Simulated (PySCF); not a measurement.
# PbBr4: results and run times by method

PbBr4 has 5 atoms, and is taken here as neutral and with spin multiplicity 1. A run at the TPSS level (154 basis functions) took 22 s in PySCF, on 4 threads of an Intel Xeon at 2.5 GHz (Skylake/Cascade Lake), building on an earlier run. Every run below took under a minute.

Neighbour distances: Pb–Br 2.56 Å. Single points with forces, computed with PySCF 2.14.0. Settings: Pb def2-SVP with ECP60, Br def2-SVP (154 functions); density fitting; started from an earlier run. Each run used 4 threads of an Intel Xeon at 2.5 GHz (Skylake/Cascade Lake).
- BLYP: 17 s; energy −10488.45574 hartree, HOMO–LUMO gap 1.94 eV
- TPSS: 22 s; energy −10487.98188 hartree, HOMO–LUMO gap 2.13 eV

No cost ratio is given, because of a start from an earlier run.

The TPSS run was launched with `OMP_NUM_THREADS=4 python run.py`.

Times are wall-clock times, each measured once on a host shared with other jobs, which makes it rough. The results hold for the settings shown, and need not be converged.
